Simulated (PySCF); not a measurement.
# What ωB97X-D and PBE0 cost for C8H10Ge

C8H10Ge (SMILES C=CCC#CCC#[C][GeH3]) has 19 atoms, and is taken here as neutral and with spin multiplicity 1. An NMR calculation at the PBE0/pcSseg-1 level (227 basis functions) needed 45 s in PySCF, on 1 thread of an Arm Neoverse V1. Every run below took under a minute.

Neighbour distances: Ge–C 1.90 Å, C–C 1.21 to 1.50 Å, Ge–H 1.54 Å, C–H 1.09 to 1.11 Å. NMR calculations, run with PySCF 2.14.0 (with in-house routines). Settings: pcSseg-1 (227 functions); density fitting. Each run used 1 thread of an Arm Neoverse V1.

| Method | Mean C shielding (ppm) | Mean H shielding (ppm) | HOMO–LUMO gap (eV) | Wall time | Notes |
| --- | --- | --- | --- | --- | --- |
| PBE0 | 101.7 | 26.95 | 7.43 | 45 s | continuum solvent, dimethylsulfoxide; also field gradients |
| ωB97X-D | 101.9 | 27.31 | 11.00 | 56 s |  |

No cost ratio is given, since the runs differ in settings.

Each time is the wall time of a single run on a host shared with other jobs, which makes it rough. Results belong to these settings; their convergence is not shown here.
